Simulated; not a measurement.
The cost of calculations on C2H6ClGeN

C2H6ClGeN (SMILES N=[CH][GeH2][CH2]Cl) has 11 atoms, and is taken here as neutral and with spin multiplicity 1. A run at the CCSD(T)/def2-TZVPP level (267 basis functions) took 4.0 min, on 4 threads of an Arm Neoverse V2. Every run below took under five minutes.

Neighbour distances include: Ge–C 1.97 Å, C–Cl 1.78 Å, C–N 1.27 Å, Ge–H 1.54 Å. Single points, computed with an electronic-structure code. Hardware for each run: 4 threads of an Arm Neoverse V2.

Method     Basis                       Energy (hartree)  Correlation energy (hartree)  HOMO–LUMO gap (eV)  Dipole (D)  Wall time  Notes
PBE-D4     def2-TZVPP (267 functions)  −2671.14061       –                             3.80                2.36        2.6 s      also forces
r²SCAN-D4  def2-TZVPP (267 functions)  −2671.69140       –                             4.25                2.47        5.0 s      also forces
B3LYP-D4   def2-TZVPP (267 functions)  −2671.89033       –                             5.79                2.51        5.5 s      also forces
PBE0-D4    def2-TZVPP (267 functions)  −2671.24157       –                             6.25                –           3.4 s
ωB97X-V    def2-TZVPP (267 functions)  −2671.51150       –                             10.90               –           8.5 s
B2PLYP     def2-TZVPP (267 functions)  −2671.19397       –                             –                   –           6.0 s      17 frozen orbitals
MP2        def2-QZVPP (510 functions)  −2669.93767       −1.30286                      –                   –           25 s       17 frozen orbitals
CCSD(T)    def2-TZVPP (267 functions)  −2669.64722       −1.07309                      –                   –           4.0 min    17 frozen orbitals

At the same numerical settings on the same kind of machine, r²SCAN-D4/def2-TZVPP took about 2.0 times as long as PBE-D4/def2-TZVPP, and B3LYP-D4/def2-TZVPP about 2.2 times. No ratio to PBE-D4/def2-TZVPP is drawn for the other higher levels, since the runs differ in settings.

The CCSD(T)/def2-TZVPP run was launched with:
    dft run in.yaml --threads 4 --pin off --events-out ev --progress --plain --max-ram 10444MiB

Times are wall-clock times, each measured once on a shared host, where other jobs can slow it. The program was a development build of December 2026, and later builds may differ in speed. Unless noted, its times include a search for a lower state from other starts. The results hold for the settings shown, and need not be converged.
